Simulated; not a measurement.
PdSe2 at 6 levels of theory: results, times and hardware

PdSe2 has 3 atoms, and is taken here with a charge of −1 and with spin multiplicity 2. A run at the CCSD(T)/def2-SVPD level (116 basis functions) needed 44 s, on 4 threads of an Arm Neoverse V1, building on an earlier run. Every run below took under a minute.

Neighbour distances: Pd–Se 2.23 Å. Single points, computed with an electronic-structure code. Settings: unrestricted; no search from other starts; core potential; started from an earlier run. Each one ran with 4 threads of an Arm Neoverse V1.

Method      Basis                       Energy (hartree)  Correlation energy (hartree)  Wall time  Notes
PBE-D4      def2-TZVPD (154 functions)  −4930.45739       –                             4.4 s      also forces
r²SCAN-D4   def2-TZVPD (154 functions)  −4931.16771       –                             20 s
PBE0-D4     def2-TZVPD (154 functions)  −4930.55082       –                             14 s
r²SCANh-D4  def2-TZVPD (154 functions)  −4931.13298       –                             18 s
PBE-QIDH    def2-TZVPD (154 functions)  −4929.76817       –                             15 s       18 frozen orbitals
CCSD(T)     def2-SVPD (116 functions)   −4927.05697       −0.87865                      44 s       18 frozen orbitals

No ratio to PBE-D4/def2-TZVPD is drawn for the higher levels, since the runs differ in settings. ⟨S²⟩ of the unrestricted determinant reaches 1.61, against 0.75 for a pure spin state. The T1 diagnostic reaches 0.065, so coupled cluster is less dependable here than usual.

The CCSD(T)/def2-SVPD run was launched with:
    dft run in.yaml --threads 4 --pin off --events-out ev --progress --plain --max-ram 3916MiB

Each time is the wall time of a single run on a host shared with other jobs, which makes it rough. The program was a development build of December 2026, and later builds may differ in speed. Results belong to these settings; their convergence is not shown here.
